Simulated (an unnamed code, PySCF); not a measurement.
# C3H7BF2: results and run times by method

C3H7BF2 (SMILES CC(C)B(F)F) has 13 atoms, and is taken here as neutral and with spin multiplicity 1. A run at the CCSD(T)/def2-TZVPP level (284 basis functions) took 4.8 min in the unnamed code, on 4 threads of an Arm Neoverse V2. Every run below took under five minutes.

Neighbour distances: B–F 1.32 Å, C–C 1.53 Å, B–C 1.56 Å, C–H 1.09 to 1.10 Å. Single points, computed with the unnamed code. Hardware for each run: 4 threads of an Arm Neoverse V2.

| Method | Basis | Energy (hartree) | Correlation energy (hartree) | HOMO–LUMO gap (eV) | Dipole (D) | Wall time | Notes |
| --- | --- | --- | --- | --- | --- | --- | --- |
| LDA | def2-TZVPP (284 functions) | −340.67170 | – | 6.42 | – | 1.7 s |  |
| BLYP-D4 | def2-TZVPP (284 functions) | −343.26543 | – | 6.69 | – | 2.1 s |  |
| B97M-V | def2-TZVPP (284 functions) | −343.29302 | – | 7.45 | – | 9.0 s |  |
| r²SCAN-D4 | def2-TZVPP (284 functions) | −343.17656 | – | 7.42 | 1.60 | 4.5 s | also forces |
| CAM-B3LYP-D4 | def2-TZVPP (284 functions) | −343.22772 | – | 11.54 | – | 3.0 s |  |
| HSE06-D4 | def2-TZVPP (284 functions) | −342.96345 | – | 8.33 | – | 2.9 s |  |
| PBE0-D4 | def2-TZVPP (284 functions) | −342.98130 | – | 9.12 | – | 2.6 s |  |
| B2PLYP | def2-TZVPP (284 functions) | −343.10509 | – | – | – | 5.5 s | 6 frozen orbitals |
| MP2 | def2-QZVPP (552 functions) | −342.74632 | −1.20404 | – | – | 25 s | 6 frozen orbitals |
| RPA@PBE | def2-TZVPP (284 functions) | −343.24615 | −1.78157 | – | – | 6.0 s | 6 frozen orbitals |
| CCSD(T) | def2-TZVPP (284 functions) | −342.72189 | −1.19511 | – | – | 4.8 min | 6 frozen orbitals |

On like hardware and at like settings, B2PLYP/def2-TZVPP took about 3.3 times as long as LDA/def2-TZVPP, RPA@PBE/def2-TZVPP about 3.6 times and CCSD(T)/def2-TZVPP about 170 times. No ratio to LDA/def2-TZVPP is drawn for r²SCAN-D4/def2-TZVPP or MP2/def2-QZVPP, since the runs differ in settings.

Another geometry was used too. Neighbour distances: B–F 1.32 Å, C–C 1.52 to 1.54 Å, B–C 1.57 Å, C–H 1.10 to 1.11 Å. NMR calculations, computed with PySCF 2.14.0 (with in-house routines). Settings: pcSseg-1 (137 functions); density fitting. Each run used 1 thread of an Arm Neoverse V2.

| Method | Mean C shielding (ppm) | Mean H shielding (ppm) | HOMO–LUMO gap (eV) |
| --- | --- | --- | --- |
| PBE | 162.2 | 30.15 | 6.73 |
| PBE0 | 167.9 | 30.23 | 9.25 |

The CCSD(T)/def2-TZVPP run was launched with `dft run in.yaml --threads 4 --pin off --events-out ev --progress --plain --max-ram 10444MiB`.

Times are wall-clock times, each measured once on a shared host, where other jobs can slow it. The times of the unnamed code are those of a development build of December 2026. Unless noted, its times include a search for a lower state from other starts. The results hold for the settings shown, and need not be converged.
